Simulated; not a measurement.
# C6H8OSi: results and run times by method

C6H8OSi (SMILES C=Cc1cocc1[SiH3]) has 16 atoms, and is taken here as neutral and with spin multiplicity 1. A run at the CCSD(T)/def2-SVP level (156 basis functions) finished in 26 s, on 2 threads of an Intel Xeon 6975P-C (Granite Rapids).

Neighbour distances include: Si–C 1.87 Å, C–O 1.35 to 1.36 Å, C–C 1.34 to 1.46 Å, Si–H 1.49 Å. Single points, computed with an electronic-structure code. Each run used 2 threads of an Intel Xeon 6975P-C (Granite Rapids).
- MP2 (def2-TZVPP, 371 functions; 12 frozen orbitals): 15 s; energy −597.04447 hartree, correlation energy −1.30891 hartree
- CCSD(T) (def2-SVP, 156 functions; 12 frozen orbitals): 26 s; energy −596.46422 hartree, correlation energy −1.17476 hartree

No cost ratio is given, since the runs differ in settings.

Another geometry was used too. Neighbour distances include: Si–C 1.87 Å, C–O 1.34 Å, C–C 1.33 to 1.45 Å, Si–H 1.46 to 1.47 Å. Single point, run with an electronic-structure code. Settings: def2-SVP (156 functions); no search from other starts. r²SCAN-D4 took 1.9 s on 2 threads of an Intel Xeon 6975P-C (Granite Rapids). Result: energy −597.60002 hartree, HOMO–LUMO gap 4.41 eV.

The CCSD(T)/def2-SVP run was launched with `dft run input.yaml --threads 2 --pin off --max-ram 5220MiB --events-out events.jsonl --progress --plain --runs-dir runs`.

Times are wall-clock times, each measured once on a host shared with other jobs, which makes it rough. The times of the program are those of a development build of December 2026. Unless noted, its times include a search for a lower state from other starts. Results belong to these settings; their convergence is not shown here.
